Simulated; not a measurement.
CH6BFMgSi at 2 levels of theory: results, times and hardware

CH6BFMgSi (SMILES [F][Mg][BH]C[SiH3]) has 11 atoms, and is taken here as neutral and with spin multiplicity 1. A run at the r²SCAN-D4/def2-SVP level (108 basis functions) took 2.0 s, on 2 threads of an Arm Neoverse V1. Every run below took under ten seconds.

Neighbour distances include: Mg–F 1.72 Å, Si–C 1.93 Å, Mg–B 2.05 Å, B–C 1.54 Å. Single points, computed with an electronic-structure code. Hardware for each run: 2 threads of an Arm Neoverse V1.

Method     Basis                     Energy (hartree)  Wall time  Notes
r²SCAN-D4  def2-SVP (108 functions)  −655.55841        2.0 s      no search from other starts
HF         STO-3G (39 functions)     −646.02594        0.18 s

No cost ratio is given, since the runs differ in settings.

The r²SCAN-D4/def2-SVP run was launched with:
    dft run input.yaml --threads 2 --pin off --max-ram 4350MiB --events-out events.jsonl --progress --plain --runs-dir runs

Times are wall-clock times, each measured once on a host shared with other jobs, which makes it rough. The program was a development build of December 2026, and later builds may differ in speed. Unless noted, its times include a search for a lower state from other starts. Results belong to these settings; their convergence is not shown here.
